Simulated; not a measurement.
# How long does CCSD(T) take for C2H4F3InO?

C2H4F3InO has 11 atoms, and is taken here as neutral and with spin multiplicity 1. A run at the CCSD(T)/def2-SVP level (130 basis functions) took 74 s, on 2 threads of an Arm Neoverse V1. Every run below took under five minutes.

Neighbour distances include: In–F 1.95 to 1.96 Å, In–O 2.52 Å, In–C 2.16 Å, C–F 1.37 Å. Single points, computed with an electronic-structure code. Settings: core potential. Each run used 2 threads of an Arm Neoverse V1.

| Method | Basis | Energy (hartree) | Correlation energy (hartree) | Wall time | Notes |
| --- | --- | --- | --- | --- | --- |
| MP2 | def2-TZVPP (292 functions) | −642.33117 | −1.61209 | 16 s | 10 frozen orbitals |
| CCSD(T) | def2-SVP (130 functions) | −641.31327 | −1.16439 | 74 s | 10 frozen orbitals |

No ratio is drawn from the two times, since the runs differ in settings.

The CCSD(T)/def2-SVP run was launched with `dft run input.yaml --threads 2 --pin off --max-ram 6090MiB --events-out events.jsonl --progress --plain --runs-dir runs`.

Each time is the wall time of a single run on a shared host, where other jobs can slow it. The program was a development build of December 2026, and later builds may differ in speed. Unless noted, its times include a search for a lower state from other starts. The results hold for the settings shown, and need not be converged.
